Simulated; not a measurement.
# CH5FO2Si: results and run times by method

CH5FO2Si (SMILES C[Si](O)(O)F) has 10 atoms, and is taken here as neutral and with spin multiplicity 1. A run at the CCSD(T)/def2-QZVPP level (448 basis functions) needed 20 s, on one NVIDIA H100 GPU and 2 threads of an AMD EPYC 7R13 (Zen 3). Every run below took under a minute.

Neighbour distances include: Si–F 1.60 Å, Si–O 1.63 to 1.64 Å, Si–C 1.84 Å, O–H 0.96 Å. Single points, run with an electronic-structure code.

| Method | Basis | Energy (hartree) | Correlation energy (hartree) | HOMO–LUMO gap (eV) | Dipole (D) | Wall time | Hardware | Notes |
| --- | --- | --- | --- | --- | --- | --- | --- | --- |
| LDA | def2-TZVPP (236 functions) | −577.98936 | – | 7.38 | – | 2.7 s | 2 threads, AMD EPYC 7R13 (Zen 3) |  |
| revPBE-D4 | def2-TZVPP (236 functions) | −581.09242 | – | 7.35 | – | 3.6 s | 2 threads, AMD EPYC 7R13 (Zen 3) |  |
| B97M-V | def2-TZVPP (236 functions) | −581.08665 | – | 8.05 | – | 14 s | 2 threads, AMD EPYC 7R13 (Zen 3) |  |
| r²SCAN-D4 | def2-TZVPP (236 functions) | −581.08083 | – | 8.45 | 1.16 | 7.5 s | 2 threads, AMD EPYC 7R13 (Zen 3) | also forces |
| BHLYP-D4 | def2-TZVPP (236 functions) | −581.11984 | – | 11.93 | – | 6.5 s | 2 threads, AMD EPYC 7R13 (Zen 3) |  |
| HSE06-D4 | def2-TZVPP (236 functions) | −580.79811 | – | 9.05 | – | 6.0 s | 2 threads, AMD EPYC 7R13 (Zen 3) |  |
| PBE0-D4 | def2-TZVPP (236 functions) | −580.81822 | – | 9.82 | – | 6.5 s | 2 threads, AMD EPYC 7R13 (Zen 3) |  |
| PBE-QIDH | def2-TZVPP (236 functions) | −580.69926 | – | – | – | 10 s | 2 threads, AMD EPYC 7R13 (Zen 3) | 9 frozen orbitals |
| RPA@PBE | def2-TZVPP (236 functions) | −580.76051 | −1.59060 | – | – | 7.0 s | 2 threads, AMD EPYC 7R13 (Zen 3) | 9 frozen orbitals |
| CCSD(T) | def2-TZVPP (236 functions) | −580.31011 | −1.08108 | – | – | 4.4 s | 1 × NVIDIA H100 + 2 threads, AMD EPYC 7R13 (Zen 3) | 9 frozen orbitals |
| CCSD(T) | def2-QZVPP (448 functions) | −580.41530 | −1.16245 | – | – | 20 s | 1 × NVIDIA H100 + 2 threads, AMD EPYC 7R13 (Zen 3) | 9 frozen orbitals |

No ratio to LDA/def2-TZVPP is drawn for the higher levels, because of different hardware or settings or possibly different loads on the hosts. A busy host probably lengthened the runs of LDA/def2-TZVPP and PBE0-D4/def2-TZVPP.

Another geometry was used too. Neighbour distances include: Si–O 1.52 to 1.61 Å, Si–C 1.83 Å, F–H 0.96 Å, O–H 0.96 Å. No bond of normal length joins CH4O2Si and HF, which come within 1.58 Å. The geometry need not be a minimum. Single points, computed with an electronic-structure code. Each one ran with 4 threads of an Arm Neoverse V1.

| Method | Basis | Energy (hartree) | Correlation energy (hartree) | Wall time | Notes |
| --- | --- | --- | --- | --- | --- |
| PBE-D4 | def2-TZVPP (236 functions) | −580.69091 | – | 1.9 s |  |
| MP2 | def2-QZVPP (448 functions) | −580.26190 | −1.12643 | 20 s | 9 frozen orbitals |

No cost ratio is given, since the runs differ in settings.

The CCSD(T)/def2-QZVPP run was launched with `dft run in.yaml --threads 2 --pin off --events-out ev --progress --plain --max-ram 22528MiB --backend cuda --devices 0, --max-vram 18GiB`.

Each time is the wall time of a single run on a host shared with other jobs, which makes it rough. Other jobs may have used the GPU too. The times of the program are those of a development build of December 2026. Unless noted, its times include a search for a lower state from other starts. Results belong to these settings; their convergence is not shown here.
